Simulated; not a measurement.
# How long does B3LYP take for K3N3H6?

K3N3H6 has 12 atoms, and is taken here as neutral and with spin multiplicity 1. A run at the B3LYP/6-31G* level (162 basis functions) needed 56 s, on 1 thread of an Intel Xeon at 2.7 GHz. Every run below took under a minute.

Neighbour distances: K–K 4.17 Å, K–N 2.62 to 2.82 Å, N–H 1.02 Å. Single points with forces, computed with an electronic-structure code. Each run used 1 thread of an Intel Xeon at 2.7 GHz.
- HF (def2-SVP, 144 functions): 24 s; energy −1963.97956 hartree, HOMO–LUMO gap 7.70 eV, dipole 0.16 D
- B3LYP (6-31G*, 162 functions): 56 s; energy −1967.64131 hartree, HOMO–LUMO gap 3.01 eV, dipole 0.15 D
- PBE0 (def2-SVP, 144 functions): 40 s; energy −1966.62600 hartree, HOMO–LUMO gap 3.42 eV, dipole 0.14 D

No ratio to HF/def2-SVP is drawn for B3LYP/6-31G* or PBE0/def2-SVP, because of different settings or searches for a lower state.

The B3LYP/6-31G* run was launched with `dft run in.yaml --threads 1 --pin off --max-ram 3480MiB --events-out events.jsonl --progress --plain --runs-dir runs`.

Each time is the wall time of a single run on a host shared with other jobs, which makes it rough. The times of the program are those of a development build of December 2026. Unless noted, its times include a search for a lower state from other starts. Results belong to these settings; their convergence is not shown here.
